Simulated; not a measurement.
# What PBE and B3LYP cost for BN2H7S

BN2H7S has 11 atoms, and is taken here as neutral and with spin multiplicity 1. A geometry optimisation at the B3LYP/6-31G* level (78 basis functions) finished in 89 s, on 1 thread of an Arm Neoverse V1. Every run below took under five minutes.

Neighbour distances at the start: B–N 1.41 to 1.49 Å, S–H 1.35 to 1.38 Å, N–H 1.01 Å, B–H 1.19 Å. No bond of normal length joins BN2H5 and H2S, which come within 2.26 Å. Geometry optimisation, run with an electronic-structure code. Settings: 6-31G* (78 functions). B3LYP took 89 s on 1 thread of an Arm Neoverse V1. Result: energy −536.82920 hartree, dipole 2.58 D.

Neighbour distances at the start: B–N 1.42 to 1.43 Å, S–H 1.36 to 1.38 Å, N–H 1.02 Å, B–H 1.20 Å. No bond of normal length joins BN2H5 and H2S, which come within 1.87 Å. Geometry optimisation, computed with an electronic-structure code. Settings: 6-31G* (78 functions). PBE-D4 took 41 s on 1 thread of an Intel Xeon 6975P-C (Granite Rapids). Result: energy −536.44588 hartree, dipole 2.79 D.

The B3LYP run was launched with `dft run input.yaml --threads 1 --pin off --max-ram 2048MiB --backend cpu --events-out ev --progress --plain --runs-dir out`.

Times are wall-clock times, each measured once on a shared host, where other jobs can slow it. The times of the program are those of a development build of December 2026. Unless noted, its times include a search for a lower state from other starts. Results belong to these settings; their convergence is not shown here.
